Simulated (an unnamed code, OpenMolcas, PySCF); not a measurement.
# Timings for C2H6In: PBE, CCSD(T) and more

C2H6In (SMILES [CH3][In][CH3]) has 9 atoms, and is taken here as neutral and with spin multiplicity 4, which need not be its ground state. A run at the CCSD(T)/def2-SVPD level (120 basis functions) took 5.1 min in the unnamed code, on 1 thread of an Arm Neoverse V1.

Neighbour distances: In–C 2.20 Å, C–H 1.09 Å. Single points, computed with the unnamed code. Settings: def2-SVPD (120 functions); unrestricted; core potential. Each run used 1 thread of an Arm Neoverse V1.

| Method | Energy (hartree) | Correlation energy (hartree) | Wall time | Notes |
| --- | --- | --- | --- | --- |
| PBE | −269.59365 | – | 16 s |  |
| revPBE | −269.74251 | – | 18 s |  |
| r²SCAN | −269.73383 | – | 33 s |  |
| HF | −268.21822 | – | 14 s |  |
| B3LYP | −269.78341 | – | 23 s |  |
| PBE0 | −269.61067 | – | 24 s |  |
| ωB97M-V | −269.58581 | – | 2.8 min |  |
| MP2 | −268.58509 | −0.36687 | 13 s | 6 frozen orbitals |
| CCSD(T) | −268.64926 | −0.43104 | 5.1 min | 6 frozen orbitals |

No ratio to PBE is drawn for the higher levels, because of different settings or searches for a lower state. MP2 gives 85 % of the correlation energy of CCSD(T).

The geometry is the same as above. Single points, run with PySCF 2.14.0. Settings: def2-SVPD (120 functions); unrestricted; core potential.

| Method | Energy (hartree) | Dipole (D) | Notes |
| --- | --- | --- | --- |
| PBE | −269.59365 | 2.76 |  |
| r²SCAN | −269.73382 | 2.77 |  |
| PBE0 | −269.61067 | 2.83 |  |
| B2PLYP | −269.33518 | – | 6 frozen orbitals |

The geometry is the same as above. Single points, computed with OpenMolcas 26.06. Settings: def2-SVPD (120 functions); unrestricted; core potential. Each one ran with 1 thread of an Intel Xeon Platinum 8259CL (Cascade Lake).

| Method | Energy (hartree) | Dipole (D) |
| --- | --- | --- |
| PBE | −269.59365 | 2.76 |
| r²SCAN | −269.73373 | 2.77 |
| HF | −268.21822 | 3.19 |
| PBE0 | −269.61067 | 2.83 |

The CCSD(T) run was launched with `dft run run.yaml --threads 1 --pin off --max-ram 3480MiB --events-out events.jsonl --progress --plain --runs-dir runs`.

Times are wall-clock times, each measured once on a shared host, where other jobs can slow it. The times of the unnamed code are those of a development build of December 2026. Unless noted, its times include a search for a lower state from other starts. The results hold for the settings shown, and need not be converged.
